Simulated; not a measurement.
# The cost of calculations on C4H5NO

C4H5NO (SMILES N=CC=CC=O) has 11 atoms, and is taken here as neutral and with spin multiplicity 1. A run at the r²SCAN-D4/def2-SVP level (109 basis functions) finished in 1.0 s, on 2 threads of an Intel Xeon Platinum 8375C (Ice Lake). Every run below took under ten seconds.

Neighbour distances include: C–O 1.20 Å, C–N 1.26 Å, C–C 1.34 to 1.47 Å, N–H 1.02 Å. Single points, computed with an electronic-structure code. Each run used 2 threads of an Intel Xeon Platinum 8375C (Ice Lake).
- r²SCAN-D4 (def2-SVP, 109 functions; no search from other starts): 1.0 s; energy −284.97900 hartree
- HF (STO-3G, 35 functions): 0.16 s; energy −279.99394 hartree

No ratio is drawn from the two times, since the runs differ in settings.

The r²SCAN-D4/def2-SVP run was launched with `dft run input.yaml --threads 2 --pin off --max-ram 4350MiB --events-out events.jsonl --progress --plain --runs-dir runs`.

Times are wall-clock times, each measured once on a shared host, where other jobs can slow it. The times of the program are those of a development build of December 2026. Unless noted, its times include a search for a lower state from other starts. The results hold for the settings shown, and need not be converged.
